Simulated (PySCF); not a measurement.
# How long does PBE0 take for C7H12O?

C7H12O (SMILES C=C(C)CCC(C)=O) has 20 atoms, and is taken here as neutral and with spin multiplicity 1. An NMR calculation at the PBE0/pcSseg-1 level (196 basis functions) finished in 28 s in PySCF, on 1 thread of an Intel Xeon Platinum 8488C (Sapphire Rapids).

Neighbour distances: C–O 1.21 Å, C–C 1.34 to 1.52 Å, C–H 1.09 to 1.11 Å. TDDFT calculation with polarisability, computed with PySCF 2.14.0 (with in-house routines). Settings: def2-SVPD (259 functions); density fitting; continuum solvent, water. ωB97X-D (6 singlets) took 57 s on 1 thread of an Intel Xeon Platinum 8488C (Sapphire Rapids). Result: lowest singlet excitation 4.70 eV, HOMO–LUMO gap 10.32 eV.

The geometry is the same as above. NMR calculation, run with PySCF 2.14.0 (with in-house routines). Settings: pcSseg-1 (196 functions); density fitting; continuum solvent, water. PBE0 took 28 s on 1 thread of an Intel Xeon Platinum 8488C (Sapphire Rapids). Result: mean C shielding 95.0 ppm, mean H shielding 28.60 ppm, HOMO–LUMO gap 6.73 eV.

Each time is the wall time of a single run on a shared host, where other jobs can slow it. The results hold for the settings shown, and need not be converged.
